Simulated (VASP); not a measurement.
# LiF: results and run times by method

The system is a periodic cell of composition LiF. A run at the r²SCAN level (24 atoms, 4×4×2 k mesh) finished in 41 min in VASP, with 1 MPI rank on an Intel Xeon.

Cell: 24 atoms, edges of 5.642, 5.642 and 8.464 Å, angles of 60°, 7.94 Å³ per atom. Single point with forces, stress and fields on a grid, run with VASP 6.6.1. Settings: plane waves to 720 eV with PAW (F, Li_sv); a 4×4×2 k mesh; no spin polarisation. r²SCAN took 41 min with 1 MPI rank on an Intel Xeon. Result: gap 10.47 eV, pressure −0.7 GPa, largest force 0.376 eV/Å.

The time of r²SCAN includes a first step with PBE, which took 11 min.

Another cell: 24 atoms, space group P1, edges of 5.642, 5.642 and 8.464 Å, angles of 60°, 7.94 Å³ per atom. Single point with forces, stress and fields on a grid, computed with VASP 6.6.1. Settings: plane waves to 650 eV with PAW (F, Li_sv); a 4×4×2 k mesh; no spin polarisation. PBE took 11 min with 1 MPI rank on an AMD EPYC (Zen 5). Result: gap 8.98 eV, pressure 4.3 GPa, largest force 0.931 eV/Å.

The forces show that the atoms are well away from equilibrium.

Each step of the r²SCAN run was launched with `mpirun -np 1 vasp_std > vasp.out`.

Times are wall-clock times, each measured once on a host shared with other jobs, which makes it rough. Gaps are read on the k mesh, which can miss the band edges. Results belong to these settings; their convergence is not shown here.
